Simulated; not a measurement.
# What PBE and CCSD(T) cost for Fe3

Fe3 has 3 atoms, and is taken here with a charge of +1 and with spin multiplicity 10, which need not be its ground state. A run at the CCSD(T)/def2-TZVP level (135 basis functions) took 8.1 min, on 2 threads of an Arm Neoverse V2, building on an earlier run. Every run below took under ten minutes.

Neighbour distances: Fe–Fe 2.43 Å. Single points, run with an electronic-structure code. Settings: def2-TZVP (135 functions); unrestricted; no search from other starts; started from an earlier run. Each one ran with 2 threads of an Arm Neoverse V2.

| Method | Energy (hartree) | Correlation energy (hartree) | Wall time | Notes |
| --- | --- | --- | --- | --- |
| PBE-D4 | −3790.21740 | – | 17 s | also forces |
| B97M-V | −3790.01553 | – | 84 s |  |
| r²SCAN-D4 | −3790.82328 | – | 47 s |  |
| HF | −3786.90286 | – | 18 s |  |
| B3LYP-D4 | −3790.96542 | – | 25 s |  |
| HSE06-D4 | −3790.16468 | – | 28 s |  |
| PBE0-D4 | −3790.18210 | – | 20 s |  |
| RPA@PBE | −3788.81706 | −2.43353 | 9.5 s | 15 frozen orbitals |
| CCSD(T) | −3788.30906 | −1.40621 | 8.1 min | 15 frozen orbitals |

No ratio to PBE-D4 is drawn for the higher levels, since the runs differ in settings. ⟨S²⟩ of the unrestricted determinant reaches 25.07, against 24.75 for a pure spin state. The T1 diagnostic reaches 0.059, so coupled cluster is less dependable here than usual.

The CCSD(T) run was launched with `dft run in.yaml --threads 2 --pin off --events-out ev --progress --plain --max-ram 4352MiB`.

Times are wall-clock times, each measured once on a shared host, where other jobs can slow it. The program was a development build of December 2026, and later builds may differ in speed. The results hold for the settings shown, and need not be converged.
